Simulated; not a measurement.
# What PBE and CCSDT(Q) cost for C2H7

C2H7 has 9 atoms, and is taken here as neutral and with spin multiplicity 2. A run at the CCSDT(Q)/cc-pVDZ level (63 basis functions) finished in 10 s, on one NVIDIA H100 GPU and 2 threads of an AMD EPYC 7R13 (Zen 3). Every run below took under a minute.

Neighbour distances: C–H 1.08 to 1.18 Å. No bond of normal length joins CH4 and CH3, which come within 1.63 Å. The geometry need not be a minimum. Single points, computed with an electronic-structure code. Settings: cc-pVDZ (63 functions).

| Method | Energy (hartree) | Correlation energy (hartree) | Wall time | Hardware | Notes |
| --- | --- | --- | --- | --- | --- |
| PBE | −80.20143 | – | 1.2 s | 1 thread, AMD EPYC 7R13 (Zen 3) | unrestricted |
| revPBE | −80.30715 | – | 1.2 s | 1 thread, AMD EPYC 7R13 (Zen 3) | unrestricted |
| r²SCAN | −80.27874 | – | 2.1 s | 1 thread, AMD EPYC 7R13 (Zen 3) | unrestricted |
| HF | −79.73063 | – | 0.31 s | 1 thread, AMD EPYC 7R13 (Zen 3) | unrestricted |
| B3LYP | −80.33848 | – | 1.3 s | 1 thread, AMD EPYC 7R13 (Zen 3) | unrestricted |
| PBE0 | −80.22536 | – | 1.2 s | 1 thread, AMD EPYC 7R13 (Zen 3) | unrestricted |
| ωB97M-V | −80.25154 | – | 4.2 s | 1 thread, AMD EPYC 7R13 (Zen 3) | unrestricted |
| B2PLYP | −80.22193 | – | 1.6 s | 1 thread, AMD EPYC 7R13 (Zen 3) | 2 frozen orbitals; unrestricted |
| RPA@PBE | −80.26093 | −0.54714 | 1.4 s | 1 thread, AMD EPYC 7R13 (Zen 3) | 2 frozen orbitals; unrestricted |
| SC-NEVPT2(3,3) | −80.02949 | – | 0.70 s | 1 thread, AMD EPYC 7R13 (Zen 3) | frozen core; restricted open-shell |
| CCSD(T) | −80.08253 | −0.35190 | 2.7 s | 1 thread, AMD EPYC 7R13 (Zen 3) | 2 frozen orbitals; unrestricted |
| CCSDT(Q) | −80.08376 | −0.35313 | 10 s | 1 × NVIDIA H100 + 2 threads, AMD EPYC 7R13 (Zen 3) | 2 frozen orbitals; unrestricted |

No ratio to PBE is drawn for the higher levels, because of different hardware or settings or searches for a lower state. CCSDT(Q) lies 1.23 millihartree below CCSD(T).

The CCSDT(Q) run was launched with `dft run in.yaml --threads 2 --pin off --events-out ev --progress --plain --max-ram 16896MiB --backend cuda --devices 0, --max-vram 18GiB`.

Times are wall-clock times, each measured once on a host shared with other jobs, which makes it rough. Other jobs may have used the GPU too. The program was a development build of December 2026, and later builds may differ in speed. Unless noted, its times include a search for a lower state from other starts. The results hold for the settings shown, and need not be converged.
